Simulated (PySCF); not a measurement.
# The cost of calculations on C6H6Ce

C6H6Ce has 13 atoms, and is taken here with a charge of +2 and with spin multiplicity 1. A run at the CAM-B3LYP level (145 basis functions) took 26 s in PySCF, on 4 threads of an Intel Xeon at 2.5 GHz (Skylake/Cascade Lake), building on an earlier run.

Neighbour distances: Ce–C 3.07 Å, C–C 1.41 Å, C–H 1.10 Å. Single points with forces, run with PySCF 2.14.0. Settings: Ce lcecp-0-SVP with ECP48, C def2-SVP, H def2-SVP (145 functions); density fitting; 2 f electrons in the core, outside the multiplicity; started from an earlier run. Each run used 4 threads of an Intel Xeon at 2.5 GHz (Skylake/Cascade Lake).
- HF: 8.1 s; energy −256.37610 hartree, HOMO–LUMO gap 10.70 eV
- CAM-B3LYP: 26 s; energy −258.04633 hartree, HOMO–LUMO gap 8.34 eV

No cost ratio is given, because of a start from an earlier run.

The CAM-B3LYP run was launched with `OMP_NUM_THREADS=4 python run.py`.

Times are wall-clock times, each measured once on a shared host, where other jobs can slow it. Results belong to these settings; their convergence is not shown here.
